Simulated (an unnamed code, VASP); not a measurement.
# BaGe2Te3: PBEsol and r²SCAN

The system is a crystal of composition BaGe2Te3. A relaxation of cell and atoms at the r²SCAN+rVV10 level (6 atoms, 6×6×6 k mesh) finished in 81 s in the unnamed code, on 2 threads of an Arm Neoverse V2.

Starting cell: 6 atoms, space group P6/mmm, edges of 7.268, 7.268 and 3.996 Å, angles of 90°, 90° and 120°, 30.47 Å³ per atom. Relaxation of cell and atoms, run with the unnamed code. Settings: plane waves to 500 eV with PAW; a 6×6×6 k mesh; no spin polarisation. r²SCAN+rVV10 took 81 s on 2 threads of an Arm Neoverse V2. Result: relaxed volume 31.20 Å³/atom, no gap.

The cell is the same as at the start above. Single point with forces and stress, computed with VASP 6.6.1. Settings: plane waves to 500 eV with PAW (Ba_sv, Ge_d, Te); a 6×6×6 k mesh; no spin polarisation; PBEsol. Result: no gap, pressure 0.1 GPa.

The r²SCAN+rVV10 run was launched with `dft run input.yaml --threads 2 --pin off --max-ram 2211MiB --backend cpu --events-out ev --progress --plain --runs-dir out`.

Each time is the wall time of a single run on a host shared with other jobs, which makes it rough. The unnamed code was a development build of December 2026, and later builds may differ in speed. Results belong to these settings; their convergence is not shown here.
